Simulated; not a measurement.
# How long does CCSD(T) take for MgAl?

MgAl has 2 atoms, and is taken here with a charge of +1 and with spin multiplicity 1. A run at the CCSD(T)/def2-QZVPP level (133 basis functions) took 3.9 s, on 1 thread of an Arm Neoverse V2. Every run below took under a minute.

Neighbour distances: Mg–Al 2.70 Å. Single points, run with an electronic-structure code. Settings: def2-QZVPP (133 functions). Each one ran with 1 thread of an Arm Neoverse V2.

| Method | Energy (hartree) | Correlation energy (hartree) | Wall time | Notes |
| --- | --- | --- | --- | --- |
| BLYP | −442.27936 | – | 7.5 s | unrestricted |
| PBE | −441.99643 | – | 6.5 s | unrestricted |
| B97M-V | −442.14613 | – | 13 s | unrestricted |
| r²SCAN | −442.18532 | – | 18 s | unrestricted |
| HF | −441.30363 | – | 7.5 s | unrestricted |
| B3LYP | −442.29814 | – | 4.7 s | unrestricted |
| PBE0 | −442.03115 | – | 6.5 s | unrestricted |
| ωB97M-V | −442.23206 | – | 13 s | unrestricted |
| B2PLYP | −442.02530 | – | 15 s | 10 frozen orbitals; unrestricted |
| CCSD(T) | −441.38826 | −0.08991 | 3.9 s | 10 frozen orbitals |

No ratio to PBE is drawn for the higher levels, because of different settings or searches for a lower state. ⟨S²⟩ of the unrestricted determinant reaches 0.52, against 0.00 for a pure spin state.

The CCSD(T) run was launched with `dft run in.yaml --threads 1 --pin off --events-out ev --progress --plain --max-ram 2393MiB`.

Times are wall-clock times, each measured once on a shared host, where other jobs can slow it. The times of the program are those of a development build of December 2026. Unless noted, its times include a search for a lower state from other starts. Results belong to these settings; their convergence is not shown here.
